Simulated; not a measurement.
# Timings for Ti3B3: LDA, PBE0 and more

Ti3B3 has 6 atoms, and is taken here as neutral and with spin multiplicity 2. A run at the PBE0-D4/def2-TZVP level (228 basis functions) took 50 s, on 4 threads of an Arm Neoverse V2, building on an earlier run. Every run below took under five minutes.

Neighbour distances: Ti–Ti 2.48 to 2.61 Å, Ti–B 2.05 to 2.26 Å, B–B 1.57 to 1.61 Å. Single points, run with an electronic-structure code. Settings: def2-TZVP (228 functions); unrestricted; no search from other starts; started from an earlier run. Each run used 4 threads of an Arm Neoverse V2.

| Method | Energy (hartree) | Wall time |
| --- | --- | --- |
| LDA | −2615.90739 | 8.5 s |
| revPBE-D4 | −2622.50051 | 42 s |
| r²SCAN-D4 | −2622.61226 | 75 s |
| PBE0-D4 | −2622.00554 | 50 s |

No ratio to LDA is drawn for r²SCAN-D4 or PBE0-D4, because of a start from an earlier run. ⟨S²⟩ of the unrestricted determinant reaches 1.90, against 0.75 for a pure spin state.

The PBE0-D4 run was launched with `dft run in.yaml --threads 4 --pin off --events-out ev --progress --plain --max-ram 4787MiB`.

Times are wall-clock times, each measured once on a shared host, where other jobs can slow it. The times of the program are those of a development build of December 2026. The results hold for the settings shown, and need not be converged.
